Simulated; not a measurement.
# LiSiNHCl at 2 levels of theory: results, times and hardware

LiSiNHCl (SMILES [LiH-][N+]#[Si]Cl) has 5 atoms, and is taken here as neutral and with spin multiplicity 1. A run at the r²SCAN-D4/def2-SVP level (64 basis functions) took 2.8 s, on 1 thread of an Arm Neoverse V1. Every run below took under ten seconds.

Neighbour distances: Si–Cl 1.95 Å, Si–N 1.56 Å, Li–N 2.12 Å, Li–H 1.42 Å. Single points, computed with an electronic-structure code. Each one ran with 1 thread of an Arm Neoverse V1.

| Method | Basis | Energy (hartree) | Wall time | Notes |
| --- | --- | --- | --- | --- |
| r²SCAN-D4 | def2-SVP (64 functions) | −812.08539 | 2.8 s | no search from other starts |
| HF | STO-3G (29 functions) | −801.70596 | 0.14 s |  |

No ratio is drawn from the two times, since the runs differ in settings.

The r²SCAN-D4/def2-SVP run was launched with `dft run input.yaml --threads 1 --pin off --max-ram 2610MiB --events-out events.jsonl --progress --plain --runs-dir runs`.

Times are wall-clock times, each measured once on a host shared with other jobs, which makes it rough. The times of the program are those of a development build of December 2026. Unless noted, its times include a search for a lower state from other starts. Results belong to these settings; their convergence is not shown here.
